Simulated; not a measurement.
# Timings for C3H9AlO2: HF and r²SCAN

C3H9AlO2 has 15 atoms, and is taken here as neutral and with spin multiplicity 1. A run at the r²SCAN-D4/def2-SVP level (133 basis functions) took 5.7 s, on 2 threads of an AMD EPYC (Zen 3).

Neighbour distances include: Al–O 1.86 Å, Al–C 2.00 Å, C–O 1.40 to 1.50 Å, Al–H 1.53 Å. Single points, computed with an electronic-structure code. Hardware for each run: 2 threads of an AMD EPYC (Zen 3).
- r²SCAN-D4 (def2-SVP, 133 functions; no search from other starts): 5.7 s; energy −512.09275 hartree, HOMO–LUMO gap 6.73 eV
- HF (STO-3G, 43 functions): 0.60 s; energy −504.13263 hartree

No ratio is drawn from the two times, since the runs differ in settings.

The r²SCAN-D4/def2-SVP run was launched with `dft run input.yaml --threads 2 --pin off --max-ram 5220MiB --events-out events.jsonl --progress --plain --runs-dir runs`.

Each time is the wall time of a single run on a host shared with other jobs, which makes it rough. The program was a development build of December 2026, and later builds may differ in speed. Unless noted, its times include a search for a lower state from other starts. Results belong to these settings; their convergence is not shown here.
